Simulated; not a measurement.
# C2H6FNO2 at 11 levels of theory: results, times and hardware

C2H6FNO2 (SMILES CNC(O)(O)F) has 12 atoms, and is taken here as neutral and with spin multiplicity 1. A run at the CCSD(T)/def2-TZVPP level (270 basis functions) took 5.6 min, on 4 threads of an Arm Neoverse V2.

Neighbour distances include: C–F 1.39 Å, C–O 1.37 to 1.38 Å, C–N 1.41 to 1.45 Å, O–H 0.96 Å. Single points, computed with an electronic-structure code. Each run used 4 threads of an Arm Neoverse V2.

| Method | Basis | Energy (hartree) | Correlation energy (hartree) | HOMO–LUMO gap (eV) | Dipole (D) | Wall time | Notes |
| --- | --- | --- | --- | --- | --- | --- | --- |
| BLYP-D4 | def2-TZVPP (270 functions) | −384.97203 | – | 5.89 | – | 2.3 s |  |
| revPBE-D4 | def2-TZVPP (270 functions) | −384.94713 | – | 6.05 | – | 2.1 s |  |
| B97M-V | def2-TZVPP (270 functions) | −384.95576 | – | 6.77 | – | 8.0 s |  |
| r²SCAN-D4 | def2-TZVPP (270 functions) | −384.86047 | – | 7.12 | 1.32 | 4.5 s | also forces |
| CAM-B3LYP-D4 | def2-TZVPP (270 functions) | −384.92248 | – | 10.64 | – | 3.4 s |  |
| HSE06-D4 | def2-TZVPP (270 functions) | −384.62718 | – | 7.67 | – | 3.2 s |  |
| PBE0-D4 | def2-TZVPP (270 functions) | −384.64559 | – | 8.44 | – | 2.9 s |  |
| PBE-QIDH | def2-TZVPP (270 functions) | −384.58971 | – | – | – | 6.5 s | 6 frozen orbitals |
| MP2 | def2-QZVPP (522 functions) | −384.41681 | −1.37646 | – | – | 26 s | 6 frozen orbitals |
| RPA@PBE | def2-TZVPP (270 functions) | −384.92661 | −1.97226 | – | – | 6.5 s | 6 frozen orbitals |
| CCSD(T) | def2-TZVPP (270 functions) | −384.37124 | −1.34811 | – | – | 5.6 min | 6 frozen orbitals |

At the same numerical settings on the same kind of machine, PBE-QIDH/def2-TZVPP took about 2.9 times as long as BLYP-D4/def2-TZVPP, RPA@PBE/def2-TZVPP about 2.9 times and CCSD(T)/def2-TZVPP about 150 times. No ratio to BLYP-D4/def2-TZVPP is drawn for r²SCAN-D4/def2-TZVPP or MP2/def2-QZVPP, since the runs differ in settings.

The CCSD(T)/def2-TZVPP run was launched with `dft run in.yaml --threads 4 --pin off --events-out ev --progress --plain --max-ram 10444MiB`.

Times are wall-clock times, each measured once on a host shared with other jobs, which makes it rough. The program was a development build of December 2026, and later builds may differ in speed. Unless noted, its times include a search for a lower state from other starts. The results hold for the settings shown, and need not be converged.
